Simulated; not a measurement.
# WH2F4 at 4 levels of theory: results, times and hardware

WH2F4 has 7 atoms, and is taken here as neutral and with spin multiplicity 1. A geometry optimisation at the B3LYP-D4/def2-SVP level (98 basis functions) needed 61 s, on 2 threads of an Arm Neoverse N1. Every run below took under five minutes.

Neighbour distances at the start: W–F 1.85 Å, W–H 1.72 Å. Geometry optimisations, run with an electronic-structure code. Settings: def2-SVP (98 functions); core potential.
- PBE: 43 s on 1 thread of an Arm Neoverse V2; energy −467.16987 hartree, dipole 0.38 D
- HF: 37 s on 1 thread of an Intel Xeon Platinum 8259CL (Cascade Lake); energy −465.05192 hartree, dipole 1.53 D
- B3LYP-D4: 61 s on 2 threads of an Arm Neoverse N1; energy −467.51820 hartree, dipole 0.67 D
- r²SCANh-D4: 33 s on 2 threads of an Intel Xeon 6975P-C (Granite Rapids); energy −467.31151 hartree, dipole 0.71 D

No ratio to PBE is drawn for B3LYP-D4 or r²SCANh-D4, since the runs differ in hardware.

The B3LYP-D4 run was launched with `dft run input.yaml --threads 2 --pin off --max-ram 3072MiB --backend cpu --events-out ev --progress --plain --runs-dir out`.

Times are wall-clock times, each measured once on a shared host, where other jobs can slow it. The times of the program are those of a development build of December 2026. Unless noted, its times include a search for a lower state from other starts. Results belong to these settings; their convergence is not shown here.
